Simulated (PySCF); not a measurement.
# How long does PBE0 take for C20H22O4S?

C20H22O4S (SMILES O=C(c1ccccc1)C(OS(=O)(=O)C1CCCCC1)c1ccccc1) has 47 atoms, and is taken here as neutral and with spin multiplicity 1. An NMR calculation at the PBE0/pcSseg-1 level (542 basis functions) finished in 83 s in PySCF, on 2 threads of an Intel Xeon 6975P-C (Granite Rapids).

Neighbour distances include: S–O 1.43 to 1.63 Å, C–S 1.81 Å, C–O 1.21 to 1.42 Å, C–C 1.38 to 1.53 Å. NMR calculations, computed with PySCF 2.14.0 (with in-house routines). Settings: pcSseg-1 (542 functions); density fitting.
- KT3: 43 s on 2 threads of an Arm Neoverse V1; mean C shielding 85.4 ppm, mean H shielding 26.98 ppm, HOMO–LUMO gap 3.39 eV
- PBE0: 83 s on 2 threads of an Intel Xeon 6975P-C (Granite Rapids); mean C shielding 80.0 ppm, mean H shielding 26.82 ppm, HOMO–LUMO gap 5.50 eV

No cost ratio is given, since the runs differ in hardware.

Times are wall-clock times, each measured once on a shared host, where other jobs can slow it. The results hold for the settings shown, and need not be converged.
